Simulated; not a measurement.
# What PBEsol and HSE06 cost for Al32CAs31

The system is a supercell of composition Al32CAs31 with a charge of −1 per cell. A run at the HSE06 level (64 atoms, 1×1×1 shifted k mesh) finished in 25 s, on one NVIDIA GB200 GPU and 8 threads of an Arm Neoverse V2. Every run below took under a minute.

Cell: 64 atoms, edges of 11.348 Å, angles of 90°, 22.83 Å³ per atom. Single point with forces, populations and analysis of states, run with an electronic-structure code. Settings: plane waves to 420 eV with PAW; a 1×1×1 shifted k mesh; no spin polarisation; symmetry off. HSE06 took 25 s on one NVIDIA GB200 GPU and 8 threads of an Arm Neoverse V2. Result: gap 2.66 eV, largest force 0.058 eV/Å.

Starting cell: 64 atoms, edges of 11.348 Å, angles of 90°, 22.83 Å³ per atom. Its atoms' positions may differ from those above. Relaxation of the atoms, computed with an electronic-structure code. Further output: populations. Settings: plane waves to 420 eV with PAW; a 1×1×1 shifted k mesh; no spin polarisation; symmetry off. PBEsol took 4.5 s on one NVIDIA GB200 GPU and 8 threads of an Arm Neoverse V2. Result: gap 1.87 eV.

The HSE06 run was launched with `dft run in.yaml --threads 8 --pin off --max-ram 118750MiB --runs-dir r --events-out ev --progress --plain --backend cuda --devices 0, --max-vram 170GiB`.

Times are wall-clock times, each measured once on a host shared with other jobs, which makes it rough. Other jobs may have used the GPU too. The program was a development build of December 2026, and later builds may differ in speed. Gaps lie between the cell's highest filled and lowest empty level on the k mesh. Results belong to these settings; their convergence is not shown here.
